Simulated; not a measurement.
The cost of calculations on C2H5CuS

C2H5CuS has 9 atoms, and is taken here with a charge of +1 and with spin multiplicity 2. A run at the PBE0-D4/def2-TZVP level (174 basis functions) finished in 6.5 s, on 4 threads of an Arm Neoverse V1, building on an earlier run.

Neighbour distances include: Cu–S 2.14 Å, Cu–C 2.05 Å, C–C 1.37 Å, S–H 1.35 Å. Single points, run with an electronic-structure code. Settings: def2-TZVP (174 functions); unrestricted; no search from other starts; started from an earlier run. Each run used 4 threads of an Arm Neoverse V1.

Method     Energy (hartree)  Wall time
PBE-D4     −2117.19314       3.2 s
r²SCAN-D4  −2117.62590       7.5 s
PBE0-D4    −2117.22776       6.5 s

No ratio to PBE-D4 is drawn for r²SCAN-D4 or PBE0-D4, because of a start from an earlier run.

The PBE0-D4 run was launched with:
    dft run in.yaml --threads 4 --pin off --events-out ev --progress --plain --max-ram 3916MiB

Each time is the wall time of a single run on a host shared with other jobs, which makes it rough. The program was a development build of December 2026, and later builds may differ in speed. Results belong to these settings; their convergence is not shown here.
